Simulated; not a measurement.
# The cost of calculations on Si2NH7O

Si2NH7O has 11 atoms, and is taken here as neutral and with spin multiplicity 1. A run at the CCSD(T)/def2-TZVPP level (244 basis functions) took 92 s, on 4 threads of an Arm Neoverse V1. Every run below took under five minutes.

Neighbour distances include: Si–Si 2.34 Å, Si–O 1.65 Å, Si–N 1.71 Å, Si–H 1.49 Å. The geometry need not be a minimum. Single points, run with an electronic-structure code. Each one ran with 4 threads of an Arm Neoverse V1.

| Method | Basis | Energy (hartree) | Correlation energy (hartree) | HOMO–LUMO gap (eV) | Wall time | Notes |
| --- | --- | --- | --- | --- | --- | --- |
| BLYP-D4 | def2-TZVPP (244 functions) | −713.29392 | – | – | 1.9 s |  |
| PBE-D4 | def2-TZVPP (244 functions) | −712.87316 | – | – | 1.9 s |  |
| B97M-V | def2-TZVPP (244 functions) | −713.14307 | – | – | 7.5 s |  |
| r²SCAN-D4 | def2-TZVPP (244 functions) | −713.20313 | – | – | 3.8 s |  |
| HF | STO-3G (35 functions) | −702.88908 | – | – | 0.10 s |  |
| B3LYP-D4 | def2-TZVPP (244 functions) | −713.38693 | – | – | 2.2 s |  |
| PBE0-D4 | def2-TZVPP (244 functions) | −712.93791 | – | 7.51 | 2.5 s |  |
| ωB97M-V | def2-TZVPP (244 functions) | −713.22390 | – | – | 8.0 s |  |
| B2PLYP | def2-TZVPP (244 functions) | −712.98729 | – | – | 4.6 s | 12 frozen orbitals |
| MP2 | def2-QZVPP (464 functions) | −712.20238 | −0.76324 | – | 17 s | 12 frozen orbitals |
| RPA@PBE | def2-TZVPP (244 functions) | −712.56294 | −1.20505 | – | 4.3 s | 12 frozen orbitals |
| CCSD(T) | def2-TZVPP (244 functions) | −712.19510 | −0.78107 | – | 92 s | 12 frozen orbitals |

On like hardware and at like settings, B2PLYP/def2-TZVPP took about 2.5 times as long as PBE-D4/def2-TZVPP, RPA@PBE/def2-TZVPP about 2.3 times and CCSD(T)/def2-TZVPP about 50 times. No ratio to PBE-D4/def2-TZVPP is drawn for MP2/def2-QZVPP, since the runs differ in settings.

The CCSD(T)/def2-TZVPP run was launched with `dft run in.yaml --threads 4 --pin off --events-out ev --progress --plain --max-ram 9574MiB`.

Times are wall-clock times, each measured once on a host shared with other jobs, which makes it rough. The times of the program are those of a development build of December 2026. Unless noted, its times include a search for a lower state from other starts. Results belong to these settings; their convergence is not shown here.
